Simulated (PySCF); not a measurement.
# Timings for C5H12GeSi: CAM-B3LYP and PBE0

C5H12GeSi (SMILES [SiH3]CC1=C[CH2][GeH2][CH2]1) has 19 atoms, and is taken here as neutral and with spin multiplicity 1. An NMR calculation at the PBE0/pcSseg-1 level (210 basis functions) needed 42 s in PySCF, on 1 thread of an Arm Neoverse V2. Every run below took under a minute.

Neighbour distances include: Ge–C 1.97 Å, Si–C 1.90 Å, C–C 1.35 to 1.51 Å, Ge–H 1.54 Å. NMR calculations, run with PySCF 2.14.0 (with in-house routines). Settings: pcSseg-1 (210 functions); density fitting. Each run used 1 thread of an Arm Neoverse V2.

| Method | Mean C shielding (ppm) | Mean H shielding (ppm) | HOMO–LUMO gap (eV) | Wall time | Notes |
| --- | --- | --- | --- | --- | --- |
| CAM-B3LYP | 113.8 | 28.36 | 9.39 | 59 s |  |
| PBE0 | 116.7 | 28.16 | 6.97 | 42 s | continuum solvent, methanol |

No ratio is drawn from the two times, since the runs differ in settings.

Times are wall-clock times, each measured once on a host shared with other jobs, which makes it rough. The results hold for the settings shown, and need not be converged.
